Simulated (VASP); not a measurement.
# LaGa2 at 3 levels of theory: results, times and hardware

The system is a crystal of composition LaGa2. A relaxation of cell and atoms at the r²SCAN level (3 atoms, 9×9×7 k mesh) needed 35 min in VASP, with 1 MPI rank on an Intel Xeon.

Starting cell: 3 atoms, space group P6/mmm, edges of 4.320, 4.320 and 4.416 Å, angles of 90°, 90° and 120°, 23.79 Å³ per atom. Relaxations of cell and atoms, run with VASP 6.6.1. Settings: plane waves to 600 eV with PAW (Ga_d, La); no spin polarisation.

| Method | k mesh | Relaxed volume (Å³/atom) | Gap (eV) | Wall time | Hardware |
| --- | --- | --- | --- | --- | --- |
| LDA | 12×12×10 | 22.45 | none | 9.6 min | 1 MPI rank, AMD EPYC 9R45 (Zen 5) |
| PBEsol | 12×12×10 | 23.08 | none | 23 min | 1 MPI rank, Intel Xeon Platinum 8259CL (Cascade Lake) |
| r²SCAN | 9×9×7 | 23.88 | none | 35 min | 1 MPI rank, Intel Xeon |

No ratio to LDA is drawn for r²SCAN, since the runs differ in hardware and settings. The time of r²SCAN includes a first step with PBE, which took 42 s.

Each step of the r²SCAN run was launched with `mpirun -np 1 vasp_std > vasp.out`.

Each time is the wall time of a single run on a shared host, where other jobs can slow it. The results hold for the settings shown, and need not be converged.
